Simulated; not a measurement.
C4H6O2: results and run times by method

C4H6O2 (SMILES CC1(C=O)CO1) has 12 atoms, and is taken here as neutral and with spin multiplicity 1. A run at the CCSD(T)/def2-TZVPP level (270 basis functions) took 5.7 min, on 4 threads of an Arm Neoverse V1. Every run below took under ten minutes.

Neighbour distances: C–O 1.20 to 1.43 Å, C–C 1.47 to 1.49 Å, C–H 1.09 to 1.11 Å. Single points, computed with an electronic-structure code. Hardware for each run: 4 threads of an Arm Neoverse V1.

Method     Basis                       Energy (hartree)  Correlation energy (hartree)  HOMO–LUMO gap (eV)  Dipole (D)  Wall time  Notes
PBE-D4     def2-TZVPP (270 functions)  −306.20473        –                             3.76                2.39        3.1 s      also forces
r²SCAN-D4  def2-TZVPP (270 functions)  −306.39192        –                             4.28                2.47        6.0 s      also forces
B3LYP-D4   def2-TZVPP (270 functions)  −306.57278        –                             6.02                2.47        7.0 s      also forces
PBE0-D4    def2-TZVPP (270 functions)  −306.21531        –                             6.53                –           3.8 s
ωB97X-V    def2-TZVPP (270 functions)  −306.46345        –                             11.39               –           9.5 s
B2PLYP     def2-TZVPP (270 functions)  −306.31728        –                             –                   –           9.5 s      6 frozen orbitals
MP2        def2-QZVPP (522 functions)  −305.97216        −1.19826                      –                   –           32 s       6 frozen orbitals
CCSD(T)    def2-TZVPP (270 functions)  −305.95673        −1.19663                      –                   –           5.7 min    6 frozen orbitals

At the same numerical settings on the same kind of machine, r²SCAN-D4/def2-TZVPP took about 2.0 times as long as PBE-D4/def2-TZVPP, and B3LYP-D4/def2-TZVPP about 2.3 times. No ratio to PBE-D4/def2-TZVPP is drawn for the other higher levels, since the runs differ in settings.

The CCSD(T)/def2-TZVPP run was launched with:
    dft run in.yaml --threads 4 --pin off --events-out ev --progress --plain --max-ram 10444MiB

Times are wall-clock times, each measured once on a shared host, where other jobs can slow it. The times of the program are those of a development build of December 2026. Unless noted, its times include a search for a lower state from other starts. Results belong to these settings; their convergence is not shown here.
